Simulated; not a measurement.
# CH3NOSi: results and run times by method

CH3NOSi has 7 atoms, and is taken here with a charge of +1 and with spin multiplicity 2. A run at the CCSD(T)/def2-TZVPP level (177 basis functions) finished in 2.1 min, on 2 threads of an Arm Neoverse V2. Every run below took under five minutes.

Neighbour distances include: Si–N 1.74 Å, Si–C 1.87 Å, C–O 1.19 Å, C–N 1.36 Å. Single points, computed with an electronic-structure code. Settings: unrestricted. Each one ran with 2 threads of an Arm Neoverse V2.

| Method | Basis | Energy (hartree) | Correlation energy (hartree) | Wall time | Notes |
| --- | --- | --- | --- | --- | --- |
| PBE-D4 | def2-TZVPP (177 functions) | −458.76816 | – | 3.2 s |  |
| r²SCAN-D4 | def2-TZVPP (177 functions) | −458.98535 | – | 7.0 s |  |
| B3LYP-D4 | def2-TZVPP (177 functions) | −459.12201 | – | 4.5 s |  |
| PBE0-D4 | def2-TZVPP (177 functions) | −458.78775 | – | 4.0 s |  |
| ωB97M-V | def2-TZVPP (177 functions) | −459.01869 | – | 14 s |  |
| B2PLYP | def2-TZVPP (177 functions) | −458.84957 | – | 13 s | 8 frozen orbitals |
| MP2 | def2-QZVPP (331 functions) | −458.31959 | −0.69009 | 40 s | 8 frozen orbitals |
| CCSD(T) | def2-TZVPP (177 functions) | −458.32361 | −0.71067 | 2.1 min | 8 frozen orbitals |

No ratio to PBE-D4/def2-TZVPP is drawn for the higher levels, because of different settings or searches for a lower state.

The CCSD(T)/def2-TZVPP run was launched with `dft run in.yaml --threads 2 --pin off --events-out ev --progress --plain --max-ram 4352MiB`.

Times are wall-clock times, each measured once on a shared host, where other jobs can slow it. The program was a development build of December 2026, and later builds may differ in speed. Unless noted, its times include a search for a lower state from other starts. Results belong to these settings; their convergence is not shown here.
